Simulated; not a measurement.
C3H7F3GaN: results and run times by method

C3H7F3GaN has 15 atoms, and is taken here as neutral and with spin multiplicity 1. A run at the CCSD(T)/def2-SVP level (165 basis functions) finished in 3.9 min, on 2 threads of an Arm Neoverse V1. Every run below took under five minutes.

Neighbour distances include: Ga–N 2.18 Å, Ga–C 1.97 to 2.03 Å, C–F 1.36 to 1.37 Å, C–N 1.51 Å. Single points, run with an electronic-structure code. Hardware for each run: 2 threads of an Arm Neoverse V1.

Method   Basis                       Energy (hartree)  Correlation energy (hartree)  Wall time  Notes
MP2      def2-TZVPP (363 functions)  −2395.58755       −1.70470                      29 s       16 frozen orbitals
CCSD(T)  def2-SVP (165 functions)    −2394.49806       −1.43391                      3.9 min    16 frozen orbitals

No cost ratio is given, since the runs differ in settings.

Another geometry was used too. Neighbour distances include: Ga–N 2.20 Å, Ga–C 2.01 to 2.05 Å, C–F 1.35 to 1.38 Å, C–N 1.52 Å. Single point, run with an electronic-structure code. Settings: def2-SVP (165 functions); no search from other starts. r²SCAN-D4 took 6.3 s on 2 threads of an Arm Neoverse V1. Result: energy −2396.82011 hartree, HOMO–LUMO gap 5.26 eV.

The CCSD(T)/def2-SVP run was launched with:
    dft run input.yaml --threads 2 --pin off --max-ram 5220MiB --events-out events.jsonl --progress --plain --runs-dir runs

Times are wall-clock times, each measured once on a shared host, where other jobs can slow it. The program was a development build of December 2026, and later builds may differ in speed. Unless noted, its times include a search for a lower state from other starts. Results belong to these settings; their convergence is not shown here.
